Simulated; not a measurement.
# Timings for C2H7B: PBE, CCSD(T) and more

C2H7B (SMILES BCC) has 10 atoms, and is taken here as neutral and with spin multiplicity 3, which need not be its ground state. A run at the CCSD(T)/cc-pVDZ level (77 basis functions) finished in 53 s, on 1 thread of an Arm Neoverse V1. Every run below took under five minutes.

Neighbour distances: C–C 1.52 Å, B–C 1.55 Å, C–H 1.09 to 1.10 Å, B–H 1.20 Å. Single points, computed with an electronic-structure code. Settings: cc-pVDZ (77 functions); unrestricted. Each run used 1 thread of an Arm Neoverse V1.

| Method | Energy (hartree) | Correlation energy (hartree) | Wall time | Notes |
| --- | --- | --- | --- | --- |
| PBE | −104.89911 | – | 16 s |  |
| revPBE | −105.03565 | – | 15 s |  |
| r²SCAN | −104.99605 | – | 33 s |  |
| HF | −104.28108 | – | 5.1 s |  |
| HSE06 | −104.91412 | – | 19 s |  |
| PBE0 | −104.92136 | – | 16 s |  |
| ωB97M-V | −104.96731 | – | 2.4 min |  |
| PBE-QIDH | −104.86678 | – | 26 s | 3 frozen orbitals |
| MP2 | −104.64777 | −0.36669 | 4.5 s | 3 frozen orbitals |
| RPA@PBE | −104.94059 | −0.69586 | 26 s | 3 frozen orbitals |
| CCSD(T) | −104.71529 | −0.43421 | 53 s | 3 frozen orbitals |

No ratio to PBE is drawn for the higher levels, because of different settings or searches for a lower state. MP2 gives 84 % of the correlation energy of CCSD(T). The T1 diagnostic reaches 0.071, so coupled cluster is less dependable here than usual.

The CCSD(T) run was launched with `dft run in.yaml --threads 1 --pin off --max-ram 2610MiB --events-out events.jsonl --progress --plain --runs-dir runs`.

Times are wall-clock times, each measured once on a host shared with other jobs, which makes it rough. The times of the program are those of a development build of December 2026. Unless noted, its times include a search for a lower state from other starts. Results belong to these settings; their convergence is not shown here.
